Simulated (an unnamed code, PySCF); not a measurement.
The cost of calculations on Sn2NH7

Sn2NH7 has 10 atoms, and is taken here as neutral and with spin multiplicity 1. A run at the CCSD(T)/def2-TZVP level (173 basis functions) took 1.7 min in the unnamed code, on 4 threads of an Intel Xeon at 2.5 GHz, building on an earlier run.

Neighbour distances: Sn–N 2.05 Å, Sn–H 1.71 to 1.72 Å, N–H 1.02 Å. Single points, run with the unnamed code. Settings: no search from other starts. Each run used 4 threads of an Intel Xeon at 2.5 GHz.

Method      Basis                      Energy (hartree)  Correlation energy (hartree)  HOMO–LUMO gap (eV)  Wall time  Notes
PBE-D4      def2-TZVP (173 functions)  −487.45612        –                             4.03                4.4 s      core potential; started from an earlier run
revPBE-D4   def2-TZVP (173 functions)  −487.62981        –                             4.08                4.1 s      core potential; started from an earlier run
r²SCAN-D4   def2-TZVP (173 functions)  −487.66739        –                             4.63                6.0 s      core potential; started from an earlier run
HF          STO-3G (66 functions)      −11984.42764      –                             16.37               3.1 s
r²SCAN0-D4  def2-TZVP (173 functions)  −487.60393        –                             6.53                8.0 s      core potential; started from an earlier run
ωB97M-V     def2-TZVP (173 functions)  −487.39978        –                             9.91                15 s       core potential; started from an earlier run
ωB97X-V     def2-TZVP (173 functions)  −487.48968        –                             10.33               14 s       core potential; started from an earlier run
PBE-QIDH    def2-TZVP (173 functions)  −487.07325        –                             –                   11 s       9 frozen orbitals; core potential; started from an earlier run
RPA@PBE     def2-TZVP (173 functions)  −486.47066        −1.32340                      –                   11 s       9 frozen orbitals; core potential; started from an earlier run
CCSD(T)     def2-TZVP (173 functions)  −486.12504        −0.91853                      –                   1.7 min    9 frozen orbitals; core potential; started from an earlier run

No ratio to PBE-D4/def2-TZVP is drawn for the higher levels, because of a start from an earlier run.

Another geometry was used too. Neighbour distances: Sn–N 1.99 to 2.00 Å, Sn–H 1.65 to 1.66 Å, N–H 1.01 Å. Single points with forces, computed with PySCF 2.14.0. Settings: def2-SVP (101 functions); core potential. Each run used 1 thread of an Intel Xeon at 2.5 GHz (Skylake/Cascade Lake).

Method  Energy (hartree)  Correlation energy (hartree)  HOMO–LUMO gap (eV)  Dipole (D)  Notes
BP86    −487.67560        –                             4.38                0.58
HF      −485.10831        –                             12.75               0.62
PBE0    −487.37894        –                             6.49                0.57
MP2     −485.52460        −0.41629                      –                   –           9 frozen orbitals

The CCSD(T)/def2-TZVP run was launched with:
    dft run in.yaml --threads 4 --pin off --events-out ev --progress --plain --max-ram 3916MiB

Each time is the wall time of a single run on a host shared with other jobs, which makes it rough. The times of the unnamed code are those of a development build of December 2026. Results belong to these settings; their convergence is not shown here.
